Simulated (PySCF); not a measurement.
# The cost of calculations on C2H5GaS2

C2H5GaS2 (SMILES C1C[S][GaH][S]1) has 10 atoms, and is taken here as neutral and with spin multiplicity 1. An NMR calculation at the B3LYP/pcSseg-2 level (291 basis functions) took 67 s in PySCF, on 1 thread of an Arm Neoverse N1. Every run below took under five minutes.

Neighbour distances include: Ga–S 2.20 Å, C–S 1.84 Å, C–C 1.52 Å, Ga–H 1.55 Å. NMR calculations, computed with PySCF 2.14.0 (with in-house routines). Settings: pcSseg-2 (291 functions); density fitting. Each run used 1 thread of an Arm Neoverse N1.
- OPBE: 80 s; mean C shielding 142.0 ppm, mean H shielding 27.37 ppm, HOMO–LUMO gap 4.10 eV
- PBE: 80 s; mean C shielding 134.9 ppm, mean H shielding 27.25 ppm, HOMO–LUMO gap 3.83 eV
- B3LYP: 67 s; mean C shielding 136.0 ppm, mean H shielding 27.63 ppm, HOMO–LUMO gap 5.24 eV
- PBE0: 68 s; mean C shielding 142.7 ppm, mean H shielding 27.52 ppm, HOMO–LUMO gap 5.70 eV
- WP04: 67 s; mean C shielding 127.5 ppm, mean H shielding 28.12 ppm, HOMO–LUMO gap 5.06 eV

At the same numerical settings on the same kind of machine, PBE0 took about 0.85 times as long as PBE. A ratio under one can come from fewer iterations or a quieter host.

Times are wall-clock times, each measured once on a host shared with other jobs, which makes it rough. The results hold for the settings shown, and need not be converged.
